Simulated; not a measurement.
# What PBE and r²SCAN cost for WMo3Ge8

The system is a crystal of composition WMo3Ge8. A run at the r²SCAN level (12 atoms, 8×8×6 k mesh) took 5.9 min, on 1 thread of an Intel Xeon at 2.7 GHz.

Cell: 12 atoms, space group P4/mmm, edges of 4.721, 4.721 and 8.287 Å, angles of 90°, 15.39 Å³ per atom. Single points with forces and stress, computed with an electronic-structure code. Settings: no spin polarisation. Each one ran with 1 thread of an Intel Xeon at 2.7 GHz.

| Method | Basis | k mesh | Gap (eV) | Pressure (GPa) | Largest force (eV/Å) | Wall time | Notes |
| --- | --- | --- | --- | --- | --- | --- | --- |
| PBE | PAW, 420 eV | 6×6×4 | none | 0.0 | 0.013 | 27 s |  |
| r²SCAN | PAW, 500 eV | 8×8×6 | none | −4.0 | 0.133 | 5.9 min | also bands on a path, DOS, populations and fields on a grid |

No ratio is drawn from the two times, since the runs differ in settings.

The r²SCAN run was launched with `dft run input.yaml --threads 1 --pin off --max-ram 2560MiB --backend cpu --events-out ev --progress --plain --runs-dir out`.

Times are wall-clock times, each measured once on a host shared with other jobs, which makes it rough. The times of the program are those of a development build of December 2026. The results hold for the settings shown, and need not be converged.
